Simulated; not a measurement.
# Timings for GeP2H: PBE, CCSDT(Q) and more

GeP2H has 4 atoms, and is taken here as neutral and with spin multiplicity 4, which need not be its ground state. A run at the CCSDT(Q)/cc-pVDZ level (68 basis functions) took 3.4 min, on 1 thread of an Arm Neoverse V1. Every run below took under five minutes.

Neighbour distances: Ge–P 2.29 Å, P–P 2.05 Å, P–H 1.43 Å. Single points, computed with an electronic-structure code. Each one ran with 1 thread of an Arm Neoverse V1.

| Method | Basis | Energy (hartree) | Correlation energy (hartree) | Wall time | Notes |
| --- | --- | --- | --- | --- | --- |
| PBE | cc-pVDZ (68 functions) | −2759.57231 | – | 13 s | unrestricted |
| r²SCAN | cc-pVDZ (68 functions) | −2760.13413 | – | 29 s | unrestricted |
| HF | cc-pVDZ (68 functions) | −2757.32770 | – | 12 s | unrestricted |
| B3LYP | cc-pVDZ (68 functions) | −2760.27311 | – | 6.5 s | unrestricted |
| PBE0 | cc-pVDZ (68 functions) | −2759.67502 | – | 7.5 s | unrestricted |
| ωB97M-V | cc-pVDZ (68 functions) | −2760.02891 | – | 36 s | unrestricted |
| B2PLYP | cc-pVDZ (68 functions) | −2759.50737 | – | 11 s | 24 frozen orbitals; unrestricted |
| MP2 | cc-pVDZ (68 functions) | −2757.59261 | −0.27994 | 29 s | 24 frozen orbitals; restricted open-shell |
| RPA@PBE | cc-pVDZ (68 functions) | −2757.78789 | −0.50710 | 22 s | 24 frozen orbitals; unrestricted |
| CCSD(T) | cc-pVDZ (68 functions) | −2757.65370 | −0.32600 | 83 s | 24 frozen orbitals; unrestricted |
| CCSDT | 6-31G (57 functions) | −2757.07587 | −0.17002 | 16 s | 24 frozen orbitals; unrestricted; no search from other starts; density fitting |
| CCSDT(Q) | cc-pVDZ (68 functions) | −2757.65861 | −0.33090 | 3.4 min | 24 frozen orbitals; unrestricted |

No ratio to PBE/cc-pVDZ is drawn for the higher levels, because of different settings or searches for a lower state. ⟨S²⟩ of the unrestricted determinant reaches 4.08, against 3.75 for a pure spin state. CCSDT(Q)/cc-pVDZ lies 4.91 millihartree below CCSD(T)/cc-pVDZ. The T1 diagnostic reaches 0.063, so coupled cluster is less dependable here than usual.

The CCSDT(Q)/cc-pVDZ run was launched with `dft run in.yaml --threads 1 --pin off --events-out ev --progress --plain --max-ram 2393MiB`.

Each time is the wall time of a single run on a shared host, where other jobs can slow it. The times of the program are those of a development build of December 2026. Unless noted, its times include a search for a lower state from other starts. The results hold for the settings shown, and need not be converged.
